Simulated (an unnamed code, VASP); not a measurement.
# CdZn5Se5S: results and run times by method

The system is an interface cell of composition CdZn5Se5S. A run at the HSE06 level (12 atoms, 4×4×1 k mesh) needed 90 s in the unnamed code, on 7 threads of an Arm Neoverse V2.

Cell: 12 atoms, edges of 4.119, 4.119 and 16.394 Å, angles of 90°. Single points with forces, populations and analysis of states, run with the unnamed code. Settings: a 4×4×1 k mesh; no spin polarisation. Hardware for each run: 7 threads of an Arm Neoverse V2.

| Method | Basis | Gap (eV) | Largest force (eV/Å) | Wall time |
| --- | --- | --- | --- | --- |
| r²SCAN | PAW, 500 eV | 1.65 | 0.060 | 9.8 s |
| HSE06 | PAW, 420 eV | 2.20 | 0.050 | 90 s |

No cost ratio is given, since the runs differ in settings.

The cell is the same as above. Single points with forces and stress, computed with VASP 6.6.1. Settings: no spin polarisation. Each run used 1 MPI rank on an Intel Xeon.

| Method | Basis | k mesh | Gap (eV) | Largest force (eV/Å) |
| --- | --- | --- | --- | --- |
| PBEsol | PAW (Cd, S, Se, Zn), 400 eV | 6×6×1 | 1.00 | 0.030 |
| r²SCAN | PAW (Cd, S, Se, Zn), 440 eV | 4×4×1 | 1.65 | 0.091 |

r²SCAN includes a first step with PBE.

Each step of the r²SCAN (VASP) run was launched with `mpirun -np 1 vasp_std > vasp.out`.

Times are wall-clock times, each measured once on a host shared with other jobs, which makes it rough. The unnamed code was a development build of December 2026, and later builds may differ in speed. Gaps lie between the cell's highest filled and lowest empty level on the k mesh. The results hold for the settings shown, and need not be converged.
